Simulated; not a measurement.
# What r²SCAN and CCSD(T) cost for C4H9ClO2Si

C4H9ClO2Si (SMILES CC1CCO[SiH](Cl)O1) has 17 atoms, and is taken here as neutral and with spin multiplicity 1. A run at the CCSD(T)/def2-SVP level (165 basis functions) took 59 s, on 4 threads of an Arm Neoverse V2. Every run below took under a minute.

Neighbour distances include: Si–Cl 2.08 Å, Si–O 1.65 Å, C–O 1.43 to 1.44 Å, C–C 1.52 to 1.54 Å. Single points, run with an electronic-structure code. Hardware for each run: 4 threads of an Arm Neoverse V2.
- MP2 (def2-TZVPP, 396 functions; 16 frozen orbitals): 13 s; energy −1056.62133 hartree, correlation energy −1.45113 hartree
- CCSD(T) (def2-SVP, 165 functions; 16 frozen orbitals): 59 s; energy −1055.79654 hartree, correlation energy −1.25242 hartree

No cost ratio is given, since the runs differ in settings.

Another geometry was used too. Neighbour distances include: Si–Cl 1.98 Å, Si–O 1.62 to 1.63 Å, C–O 1.41 Å, C–C 1.52 to 1.53 Å. Single point, run with an electronic-structure code. Settings: def2-SVP (165 functions); no search from other starts. r²SCAN-D4 took 2.5 s on 4 threads of an Arm Neoverse V2. Result: energy −1057.42468 hartree.

The CCSD(T)/def2-SVP run was launched with `dft run input.yaml --threads 4 --pin off --max-ram 7830MiB --events-out events.jsonl --progress --plain --runs-dir runs`.

Each time is the wall time of a single run on a shared host, where other jobs can slow it. The times of the program are those of a development build of December 2026. Unless noted, its times include a search for a lower state from other starts. The results hold for the settings shown, and need not be converged.
